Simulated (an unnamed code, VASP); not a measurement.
# The cost of calculations on Hg8Cd8Te16

The system is an interface cell of composition Hg8Cd8Te16. A run at the HSE06 level (32 atoms, 4×4×1 k mesh) needed 3.2 min in the unnamed code, on one NVIDIA H100 GPU and 4 threads of an AMD EPYC 7R13 (Zen 3).

Cell: 32 atoms, edges of 4.603, 4.603 and 51.868 Å, angles of 90°. Single points with forces, populations and analysis of states, computed with the unnamed code. Settings: a 4×4×1 k mesh; no spin polarisation. Each run used one NVIDIA H100 GPU and 4 threads of an AMD EPYC 7R13 (Zen 3).
- r²SCAN (plane waves to 500 eV with PAW): 19 s; gap 0.08 eV, largest force 0.035 eV/Å
- HSE06 (plane waves to 420 eV with PAW): 3.2 min; gap 0.42 eV, largest force 0.027 eV/Å

No cost ratio is given, since the runs differ in settings.

Another structure of this composition: 32 atoms, edges of 4.703, 6.651 and 37.453 Å, angles of 90°. Single point with forces, stress and fields on a grid, run with VASP 6.6.1. Settings: plane waves to 400 eV with PAW (Cd, Hg, Te); a 6×4×1 k mesh; no spin polarisation; PBE with 1 MPI rank on an AMD EPYC (Zen 5). Result: gap 0.05 eV, largest force 0.008 eV/Å.

The HSE06 run was launched with `dft run in.yaml --threads 4 --pin off --max-ram 42750MiB --runs-dir r --events-out ev --progress --plain --backend cuda --devices 0, --max-vram 37GiB`.

Each time is the wall time of a single run on a shared host, where other jobs can slow it. Other jobs may have used the GPU too. The unnamed code was a development build of December 2026, and later builds may differ in speed. Gaps lie between the cell's highest filled and lowest empty level on the k mesh. The results hold for the settings shown, and need not be converged.
